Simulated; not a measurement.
# GeSiH4O2 at 8 levels of theory: results, times and hardware

GeSiH4O2 (SMILES [OH][GeH]1[O][SiH2]1) has 8 atoms, and is taken here as neutral and with spin multiplicity 1. A run at the CCSD(T)/def2-TZVPP level (208 basis functions) needed 73 s, on 4 threads of an Arm Neoverse V1. Every run below took under five minutes.

Neighbour distances include: Ge–Si 2.26 Å, Ge–O 1.77 to 1.89 Å, Si–O 1.65 Å, Ge–H 1.53 Å. Single points, computed with an electronic-structure code. Hardware for each run: 4 threads of an Arm Neoverse V1.

| Method | Basis | Energy (hartree) | Correlation energy (hartree) | HOMO–LUMO gap (eV) | Dipole (D) | Wall time | Notes |
| --- | --- | --- | --- | --- | --- | --- | --- |
| PBE-D4 | def2-TZVPP (208 functions) | −2518.84813 | – | 3.78 | 2.02 | 1.8 s | also forces |
| r²SCAN-D4 | def2-TZVPP (208 functions) | −2519.36116 | – | 4.27 | 2.13 | 3.5 s | also forces |
| B3LYP-D4 | def2-TZVPP (208 functions) | −2519.54243 | – | 5.32 | 2.35 | 3.2 s | also forces |
| PBE0-D4 | def2-TZVPP (208 functions) | −2518.92350 | – | 5.76 | – | 2.2 s |  |
| ωB97X-V | def2-TZVPP (208 functions) | −2519.17525 | – | 10.01 | – | 6.0 s |  |
| B2PLYP | def2-TZVPP (208 functions) | −2518.88183 | – | – | – | 3.9 s | 16 frozen orbitals |
| MP2 | def2-QZVPP (393 functions) | −2517.68807 | −1.16340 | – | – | 14 s | 16 frozen orbitals |
| CCSD(T) | def2-TZVPP (208 functions) | −2517.36710 | −0.90136 | – | – | 73 s | 16 frozen orbitals |

At the same numerical settings on the same kind of machine, r²SCAN-D4/def2-TZVPP took about 2.0 times as long as PBE-D4/def2-TZVPP, and B3LYP-D4/def2-TZVPP about 1.8 times. No ratio to PBE-D4/def2-TZVPP is drawn for the other higher levels, since the runs differ in settings.

The CCSD(T)/def2-TZVPP run was launched with `dft run in.yaml --threads 4 --pin off --events-out ev --progress --plain --max-ram 10444MiB`.

Each time is the wall time of a single run on a host shared with other jobs, which makes it rough. The program was a development build of December 2026, and later builds may differ in speed. Unless noted, its times include a search for a lower state from other starts. Results belong to these settings; their convergence is not shown here.
